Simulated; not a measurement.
How long does CCSD(T) take for CuAsH3?

CuAsH3 has 5 atoms, and is taken here with a charge of +1 and with spin multiplicity 1. A run at the CCSD(T)/def2-TZVPPD level (172 basis functions) finished in 25 s, on 4 threads of an Arm Neoverse V1. Every run below took under a minute.

Neighbour distances: Cu–As 2.32 Å, As–H 1.56 Å, Cu–H 1.96 Å. Single points, computed with an electronic-structure code. Settings: def2-TZVPPD (172 functions). Each one ran with 4 threads of an Arm Neoverse V1.

Method     Energy (hartree)  Correlation energy (hartree)  HOMO–LUMO gap (eV)  Wall time  Notes
PBE-D4     −3877.34069       –                             –                   1.4 s
r²SCAN-D4  −3877.89750       –                             –                   2.6 s
B3LYP-D4   −3878.02003       –                             –                   2.1 s
PBE0-D4    −3877.40691       –                             6.49                1.9 s
ωB97M-V    −3877.69602       –                             –                   6.0 s
CCSD(T)    −3875.38654       −0.75806                      –                   25 s       18 frozen orbitals

With matching settings and hardware, r²SCAN-D4 took about 1.9 times as long as PBE-D4, ωB97M-V about 4.5 times and CCSD(T) about 19 times.

The CCSD(T) run was launched with:
    dft run in.yaml --threads 4 --pin off --events-out ev --progress --plain --max-ram 9574MiB

Each time is the wall time of a single run on a shared host, where other jobs can slow it. The program was a development build of December 2026, and later builds may differ in speed. Unless noted, its times include a search for a lower state from other starts. The results hold for the settings shown, and need not be converged.
